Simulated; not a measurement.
# Ta3 at 8 levels of theory: results, times and hardware

Ta3 has 3 atoms, and is taken here with a charge of −1 and with spin multiplicity 1. A run at the RPA@PBE/def2-TZVPD level (129 basis functions) needed 3.7 s, on 4 threads of an Intel Xeon 6975P-C (Granite Rapids), building on an earlier run.

Neighbour distances: Ta–Ta 2.34 to 2.76 Å. Single points, run with an electronic-structure code. Settings: def2-TZVPD (129 functions); no search from other starts; core potential; started from an earlier run. Hardware for each run: 4 threads of an Intel Xeon 6975P-C (Granite Rapids).

| Method | Energy (hartree) | Correlation energy (hartree) | HOMO–LUMO gap (eV) | Wall time | Notes |
| --- | --- | --- | --- | --- | --- |
| BLYP-D4 | −170.82663 | – | 0.25 | 0.80 s |  |
| PBE-D4 | −170.97051 | – | 0.23 | 0.95 s | also forces |
| r²SCAN-D4 | −170.90123 | – | 0.49 | 1.6 s |  |
| LC-ωPBE | −170.71205 | – | 4.94 | 4.3 s |  |
| r²SCAN0-D4 | −170.70948 | – | 1.67 | 4.6 s |  |
| r²SCANh-D4 | −170.82379 | – | 1.02 | 4.1 s |  |
| MP2 | −169.98623 | −1.21552 | – | 4.4 s | no frozen orbitals |
| RPA@PBE | −170.27918 | −1.60249 | – | 3.7 s | no frozen orbitals |

No ratio to PBE-D4 is drawn for the higher levels, since the runs differ in settings. The highest filled level lies above zero in at least one run, where the extra charge is then held only by the finite basis.

The RPA@PBE run was launched with `dft run in.yaml --threads 4 --pin off --events-out ev --progress --plain --max-ram 3916MiB`.

Times are wall-clock times, each measured once on a host shared with other jobs, which makes it rough. The program was a development build of December 2026, and later builds may differ in speed. Results belong to these settings; their convergence is not shown here.
